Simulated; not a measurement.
# ZnAlH3S at 6 levels of theory: results, times and hardware

ZnAlH3S (SMILES [AlH2][S][ZnH]) has 6 atoms, and is taken here as neutral and with spin multiplicity 1. A run at the CCSD(T)/def2-TZVPP level (190 basis functions) needed 54 s, on 2 threads of an Arm Neoverse V1. Every run below took under a minute.

Neighbour distances: Zn–S 2.18 Å, Al–S 2.16 Å, Zn–H 1.53 Å, Al–H 1.58 to 1.59 Å. Single points, run with an electronic-structure code. Settings: def2-TZVPP (190 functions). Each run used 2 threads of an Arm Neoverse V1.

| Method | Energy (hartree) | Correlation energy (hartree) | HOMO–LUMO gap (eV) | Wall time | Notes |
| --- | --- | --- | --- | --- | --- |
| PBE-D4 | −2421.31600 | – | – | 2.9 s |  |
| r²SCAN-D4 | −2421.82755 | – | – | 6.5 s |  |
| B3LYP-D4 | −2421.99753 | – | – | 4.5 s |  |
| PBE0-D4 | −2421.39240 | – | 6.37 | 4.9 s |  |
| ωB97M-V | −2421.75130 | – | – | 13 s |  |
| CCSD(T) | −2419.85677 | −0.78002 | – | 54 s | 19 frozen orbitals |

With matching settings and hardware, r²SCAN-D4 took about 2.2 times as long as PBE-D4, ωB97M-V about 4.3 times and CCSD(T) about 18 times.

The CCSD(T) run was launched with `dft run in.yaml --threads 2 --pin off --events-out ev --progress --plain --max-ram 4352MiB`.

Times are wall-clock times, each measured once on a host shared with other jobs, which makes it rough. The program was a development build of December 2026, and later builds may differ in speed. Unless noted, its times include a search for a lower state from other starts. Results belong to these settings; their convergence is not shown here.
